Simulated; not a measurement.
C4H2Cl2Ti: results and run times by method

C4H2Cl2Ti has 9 atoms, and is taken here as neutral and with spin multiplicity 3, which need not be its ground state. A run at the r²SCAN-D4/def2-SVP level (133 basis functions) took 16 s, on 2 threads of an Arm Neoverse V2.

Neighbour distances: Ti–Cl 2.12 Å, Ti–C 2.13 to 2.15 Å, C–C 1.22 to 1.45 Å, C–H 1.06 Å. Single points, run with an electronic-structure code. Settings: unrestricted. Each run used 2 threads of an Arm Neoverse V2.

Method     Basis                     Energy (hartree)  Wall time  Notes
r²SCAN-D4  def2-SVP (133 functions)  −1922.75325       16 s       no search from other starts
HF         STO-3G (58 functions)     −1899.68670       9.9 s

No ratio is drawn from the two times, since the runs differ in settings. ⟨S²⟩ of the unrestricted determinant reaches 2.92, against 2.00 for a pure spin state.

The r²SCAN-D4/def2-SVP run was launched with:
    dft run input.yaml --threads 2 --pin off --max-ram 6090MiB --events-out events.jsonl --progress --plain --runs-dir runs

Times are wall-clock times, each measured once on a shared host, where other jobs can slow it. The program was a development build of December 2026, and later builds may differ in speed. Unless noted, its times include a search for a lower state from other starts. The results hold for the settings shown, and need not be converged.
